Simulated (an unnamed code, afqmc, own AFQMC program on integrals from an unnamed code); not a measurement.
The cost of calculations on WO

WO has 2 atoms, and is taken here as neutral and with spin multiplicity 1. A run at the CCSDT(Q)/def2-TZVPP level (87 basis functions) finished in 17 s in the unnamed code, on one NVIDIA H100 GPU and 2 threads of an AMD EPYC 7R13 (Zen 3).

Neighbour distances: W–O 1.65 Å. Single points, computed with the unnamed code. Settings: core potential.

Method    Basis                       Energy (hartree)  Correlation energy (hartree)  Wall time  Hardware                                            Notes
PBE       def2-TZVPP (87 functions)   −142.24594        –                             16 s       1 thread, AMD EPYC 7R13 (Zen 3)                     unrestricted
r²SCAN    def2-TZVPP (87 functions)   −142.27936        –                             39 s       1 thread, AMD EPYC 7R13 (Zen 3)                     unrestricted
HF        def2-TZVPP (87 functions)   −141.22993        –                             9.0 s      1 thread, AMD EPYC 7R13 (Zen 3)                     unrestricted
B3LYP     def2-TZVPP (87 functions)   −142.30367        –                             8.0 s      1 thread, AMD EPYC 7R13 (Zen 3)                     unrestricted
PBE0      def2-TZVPP (87 functions)   −142.18138        –                             9.0 s      1 thread, AMD EPYC 7R13 (Zen 3)                     unrestricted
ωB97M-V   def2-TZVPP (87 functions)   −142.15840        –                             36 s       1 thread, AMD EPYC 7R13 (Zen 3)                     unrestricted
B2PLYP    def2-TZVPP (87 functions)   −142.04729        –                             13 s       1 thread, AMD EPYC 7R13 (Zen 3)                     5 frozen orbitals; unrestricted
RPA@PBE   def2-TZVPP (87 functions)   −141.82509        −0.63610                      25 s       1 thread, AMD EPYC 7R13 (Zen 3)                     5 frozen orbitals; unrestricted
CCSD(T)   def2-TZVPP (87 functions)   −141.64029        −0.44241                      6.5 s      1 thread, AMD EPYC 7R13 (Zen 3)                     5 frozen orbitals
CCSD(T)   def2-QZVPP (138 functions)  −141.67076        −0.46807                      13 s       1 × NVIDIA H100 + 2 threads, AMD EPYC 7R13 (Zen 3)  5 frozen orbitals
CCSDT(Q)  def2-TZVPP (87 functions)   −141.64205        −0.44417                      17 s       1 × NVIDIA H100 + 2 threads, AMD EPYC 7R13 (Zen 3)  5 frozen orbitals
CCSDTQ    def2-SVP (46 functions)     −141.44481        −0.36203                      60 s       1 × NVIDIA H100 + 2 threads, AMD EPYC 7R13 (Zen 3)  5 frozen orbitals

No ratio to PBE/def2-TZVPP is drawn for the higher levels, because of different hardware or settings or searches for a lower state. ⟨S²⟩ of the unrestricted determinant reaches 1.37, against 0.00 for a pure spin state. CCSDT(Q)/def2-TZVPP lies 1.76 millihartree below CCSD(T)/def2-TZVPP. A busy host probably lengthened the run of CCSDTQ/def2-SVP.

Another geometry was used too. Neighbour distances: W–O 1.48 Å. The geometry need not be a minimum. Single point, computed with afqmc (an in-house AFQMC program). Settings: def2-SVP (46 functions); 12 correlated electrons; integrals made beforehand. AFQMC/CISD (phaseless, with the CISD trial state; statistical error 0.97 millihartree) result: energy −141.38373 hartree.

The CCSDT(Q)/def2-TZVPP run was launched with:
    dft run in.yaml --threads 2 --pin off --events-out ev --progress --plain --max-ram 24576MiB --backend cuda --devices 0, --max-vram 18GiB

Times are wall-clock times, each measured once on a shared host, where other jobs can slow it. Other jobs may have used the GPU too. The unnamed code was a development build of December 2026, and later builds may differ in speed. Unless noted, its times include a search for a lower state from other starts. The results hold for the settings shown, and need not be converged.
